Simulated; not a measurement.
# C3H8OSeSi2: results and run times by method

C3H8OSeSi2 (SMILES [SiH3][Se]C1=CC[SiH2]O1) has 15 atoms, and is taken here as neutral and with spin multiplicity 1. A run at the CCSD(T)/def2-SVP level (164 basis functions) took 57 s, on 4 threads of an Arm Neoverse V1. Every run below took under a minute.

Neighbour distances include: Si–Se 2.31 Å, C–Se 1.91 Å, Si–O 1.72 Å, Si–C 1.90 Å. Single points, run with an electronic-structure code. Each one ran with 4 threads of an Arm Neoverse V1.
- MP2 (def2-TZVPP, 368 functions; 23 frozen orbitals): 15 s; energy −3172.19946 hartree, correlation energy −1.23593 hartree
- CCSD(T) (def2-SVP, 164 functions; 23 frozen orbitals): 57 s; energy −3171.34420 hartree, correlation energy −1.10917 hartree

No cost ratio is given, since the runs differ in settings.

Another geometry was used too. Neighbour distances include: Si–Se 2.29 Å, C–Se 1.89 Å, Si–O 1.66 Å, Si–C 1.91 Å. Single point, run with an electronic-structure code. Settings: def2-SVP (164 functions); no search from other starts. r²SCAN-D4 took 2.9 s on 4 threads of an Arm Neoverse V1. Result: energy −3174.13268 hartree.

The CCSD(T)/def2-SVP run was launched with `dft run input.yaml --threads 4 --pin off --max-ram 7830MiB --events-out events.jsonl --progress --plain --runs-dir runs`.

Each time is the wall time of a single run on a shared host, where other jobs can slow it. The times of the program are those of a development build of December 2026. Unless noted, its times include a search for a lower state from other starts. Results belong to these settings; their convergence is not shown here.
